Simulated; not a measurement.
The cost of calculations on GeO

GeO has 2 atoms, and is taken here with a charge of +1 and with spin multiplicity 2. A run at the CCSDT(Q)/cc-pVTZ level (73 basis functions) took 2.6 min, on 1 thread of an Arm Neoverse V2. Every run below took under five minutes.

No bond of normal length joins Ge and O, which come within 2.42 Å. Single points, run with an electronic-structure code. Each one ran with 1 thread of an Arm Neoverse V2.

Method               Basis                    Energy (hartree)  Correlation energy (hartree)  Wall time  Notes
PBE                  cc-pVTZ (73 functions)   −2151.44361       –                             12 s       unrestricted
revPBE               cc-pVTZ (73 functions)   −2151.65949       –                             12 s       unrestricted
r²SCAN               cc-pVTZ (73 functions)   −2151.77313       –                             27 s       unrestricted
HF                   cc-pVTZ (73 functions)   −2149.91513       –                             7.5 s      unrestricted
B3LYP                cc-pVTZ (73 functions)   −2151.87270       –                             12 s       unrestricted
PBE0                 cc-pVTZ (73 functions)   −2151.47504       –                             15 s       unrestricted
ωB97M-V              cc-pVTZ (73 functions)   −2151.68603       –                             32 s       unrestricted
B2PLYP               cc-pVTZ (73 functions)   −2151.36012       –                             16 s       15 frozen orbitals; unrestricted
MP2                  def2-SVP (46 functions)  −2149.66213       −0.14159                      0.51 s     15 frozen orbitals; unrestricted; no search from other starts
RPA@PBE              cc-pVTZ (73 functions)   −2150.30549       −0.48690                      11 s       15 frozen orbitals; unrestricted
FIC-NEVPT4(SD)(9,7)  STO-3G (23 functions)    −2125.35694       –                             5.5 s      restricted open-shell
CCSDT(Q)             cc-pVTZ (73 functions)   −2150.17639       −0.31755                      2.6 min    15 frozen orbitals; restricted open-shell

No ratio to PBE/cc-pVTZ is drawn for the higher levels, because of different settings or searches for a lower state. ⟨S²⟩ of the unrestricted determinant reaches 1.75, against 0.75 for a pure spin state. The T1 diagnostic reaches 0.089, so coupled cluster is less dependable here than usual.

The CCSDT(Q)/cc-pVTZ run was launched with:
    dft run in.yaml --threads 1 --pin off --events-out ev --progress --plain --max-ram 2393MiB

Each time is the wall time of a single run on a shared host, where other jobs can slow it. The program was a development build of December 2026, and later builds may differ in speed. Unless noted, its times include a search for a lower state from other starts. The results hold for the settings shown, and need not be converged.
